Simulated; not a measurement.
# How long does CCSD(T) take for C2BCl?

C2BCl (SMILES [B]=C=[C-]Cl) has 4 atoms, and is taken here with a charge of −1 and with spin multiplicity 2. A run at the CCSD(T)/def2-SVPD level (87 basis functions) took 30 s, on 1 thread of an Arm Neoverse V1. Every run below took under a minute.

Neighbour distances: C–Cl 1.82 Å, C–C 1.28 Å, B–C 1.46 Å. Single points, computed with an electronic-structure code. Settings: unrestricted. Each run used 1 thread of an Arm Neoverse V1.
- MP2 (def2-TZVPPD, 162 functions; 8 frozen orbitals): 42 s; energy −560.34967 hartree, correlation energy −0.54468 hartree
- CCSD(T) (def2-SVPD, 87 functions; 8 frozen orbitals): 30 s; energy −560.06309 hartree, correlation energy −0.52184 hartree

No ratio is drawn from the two times, since the runs differ in settings. ⟨S²⟩ of the unrestricted determinant reaches 1.26, against 0.75 for a pure spin state. The T1 diagnostic reaches 0.067, so coupled cluster is less dependable here than usual.

Another geometry was used too. Neighbour distances: C–Cl 2.16 Å, C–C 1.29 Å, B–C 1.38 Å. Single point, computed with an electronic-structure code. Settings: def2-SVPD (87 functions); unrestricted; no search from other starts. r²SCAN-D4 took 4.5 s on 1 thread of an Arm Neoverse V1. Result: energy −560.79653 hartree.

The CCSD(T)/def2-SVPD run was launched with `dft run input.yaml --threads 1 --pin off --max-ram 2610MiB --events-out events.jsonl --progress --plain --runs-dir runs`.

Each time is the wall time of a single run on a host shared with other jobs, which makes it rough. The times of the program are those of a development build of December 2026. Unless noted, its times include a search for a lower state from other starts. Results belong to these settings; their convergence is not shown here.
